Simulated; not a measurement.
How long does MP2 take for InPH3O?

InPH3O has 6 atoms, and is taken here as neutral and with spin multiplicity 2. A run at the MP2/def2-TZVP level (136 basis functions) took 6.9 s, on 1 thread of an Arm Neoverse V1. Every run below took under ten seconds.

Neighbour distances: In–P 2.52 Å, P–O 1.52 Å, In–H 1.72 Å, P–H 1.44 Å. Single points, computed with an electronic-structure code. Settings: def2-TZVP (136 functions); unrestricted; core potential. Each run used 1 thread of an Arm Neoverse V1.

Method  Energy (hartree)  Correlation energy (hartree)  Wall time  Notes
PBE     −608.28683        –                             5.4 s
HF      −606.56579        –                             7.5 s
B3LYP   −608.61107        –                             8.1 s
MP2     −607.21670        −0.65090                      6.9 s      10 frozen orbitals

No ratio to PBE is drawn for B3LYP or MP2, since the runs differ in settings.

The MP2 run was launched with:
    dft run molecule.yaml --threads 1 --pin off --max-ram 3480MiB --events-out events.jsonl --progress --plain --runs-dir runs

Each time is the wall time of a single run on a host shared with other jobs, which makes it rough. The times of the program are those of a development build of December 2026. Unless noted, its times include a search for a lower state from other starts. The results hold for the settings shown, and need not be converged.
